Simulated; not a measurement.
# Timings for C8H12Sn: LDA, CCSD(T) and more

C8H12Sn (SMILES C=[CH][Sn]([CH]=C)([CH]=C)[CH]=C) has 21 atoms, and is taken here as neutral and with spin multiplicity 1. A run at the CCSD(T)/def2-TZVPP level (466 basis functions) needed 91 s, on one NVIDIA H100 GPU and 4 threads of an AMD EPYC 7R13 (Zen 3).

Neighbour distances: Sn–C 2.13 Å, C–C 1.33 Å, C–H 1.09 Å. Single points, computed with an electronic-structure code. Settings: core potential. Each run used one NVIDIA H100 GPU and 4 threads of an AMD EPYC 7R13 (Zen 3).

| Method | Basis | Energy (hartree) | Correlation energy (hartree) | HOMO–LUMO gap (eV) | Dipole (D) | Wall time | Notes |
| --- | --- | --- | --- | --- | --- | --- | --- |
| LDA | def2-TZVPP (466 functions) | −523.07592 | – | 4.81 | – | 7.5 s |  |
| BLYP-D4 | def2-TZVPP (466 functions) | −526.20069 | – | 4.92 | – | 9.0 s |  |
| B97M-V | def2-TZVPP (466 functions) | −526.37615 | – | 5.41 | – | 8.5 s |  |
| r²SCAN-D4 | def2-TZVPP (466 functions) | −526.25227 | – | 5.32 | 0.09 | 11 s | also forces |
| BHLYP-D4 | def2-TZVPP (466 functions) | −526.12012 | – | 9.07 | – | 8.5 s |  |
| HSE06-D4 | def2-TZVPP (466 functions) | −525.97154 | – | 6.25 | – | 10 s |  |
| PBE0-D4 | def2-TZVPP (466 functions) | −525.99318 | – | 7.02 | – | 7.0 s |  |
| B2PLYP | def2-TZVPP (466 functions) | −525.86748 | – | – | – | 11 s | 12 frozen orbitals |
| MP2 | def2-QZVPP (898 functions) | −525.21049 | −1.91654 | – | – | 15 s | 12 frozen orbitals |
| RPA@PBE | def2-TZVPP (466 functions) | −525.78795 | −2.60341 | – | – | 8.5 s | 12 frozen orbitals |
| CCSD(T) | def2-TZVPP (466 functions) | −525.03914 | −1.76045 | – | – | 91 s | 12 frozen orbitals |

No ratio to LDA/def2-TZVPP is drawn for the higher levels, because of different settings or a GPU on a shared host.

The CCSD(T)/def2-TZVPP run was launched with `dft run in.yaml --threads 4 --pin off --events-out ev --progress --plain --max-ram 66560MiB --backend cuda --devices 0, --max-vram 37GiB`.

Times are wall-clock times, each measured once on a shared host, where other jobs can slow it. Other jobs may have used the GPU too. The program was a development build of December 2026, and later builds may differ in speed. Unless noted, its times include a search for a lower state from other starts. Results belong to these settings; their convergence is not shown here.
